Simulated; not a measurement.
# How long does CCSD(T) take for C5H3NO?

C5H3NO (SMILES N#CCC#CC=O) has 10 atoms, and is taken here as neutral and with spin multiplicity 1. A run at the CCSD(T)/def2-SVP level (113 basis functions) finished in 27 s, on 2 threads of an Intel Xeon at 2.5 GHz (Skylake/Cascade Lake). Every run below took under a minute.

Neighbour distances: C–O 1.20 Å, C–N 1.16 Å, C–C 1.21 to 1.46 Å, C–H 1.10 to 1.12 Å. Single points, computed with an electronic-structure code. Each one ran with 2 threads of an Intel Xeon at 2.5 GHz (Skylake/Cascade Lake).

| Method | Basis | Energy (hartree) | Correlation energy (hartree) | Wall time | Notes |
| --- | --- | --- | --- | --- | --- |
| MP2 | def2-TZVPP (259 functions) | −321.60341 | −1.17366 | 19 s | 7 frozen orbitals |
| CCSD(T) | def2-SVP (113 functions) | −321.09206 | −1.03307 | 27 s | 7 frozen orbitals |

No ratio is drawn from the two times, since the runs differ in settings.

Another geometry was used too. Neighbour distances: C–O 1.20 Å, C–N 1.14 Å, C–C 1.20 to 1.45 Å, C–H 1.10 to 1.11 Å. Single point, run with an electronic-structure code. Settings: def2-SVP (113 functions); no search from other starts. r²SCAN-D4 took 3.3 s on 2 threads of an Intel Xeon at 2.5 GHz (Skylake/Cascade Lake). Result: energy −321.77209 hartree, HOMO–LUMO gap 3.72 eV.

The CCSD(T)/def2-SVP run was launched with `dft run input.yaml --threads 2 --pin off --max-ram 5220MiB --events-out events.jsonl --progress --plain --runs-dir runs`.

Times are wall-clock times, each measured once on a host shared with other jobs, which makes it rough. The program was a development build of December 2026, and later builds may differ in speed. Unless noted, its times include a search for a lower state from other starts. The results hold for the settings shown, and need not be converged.
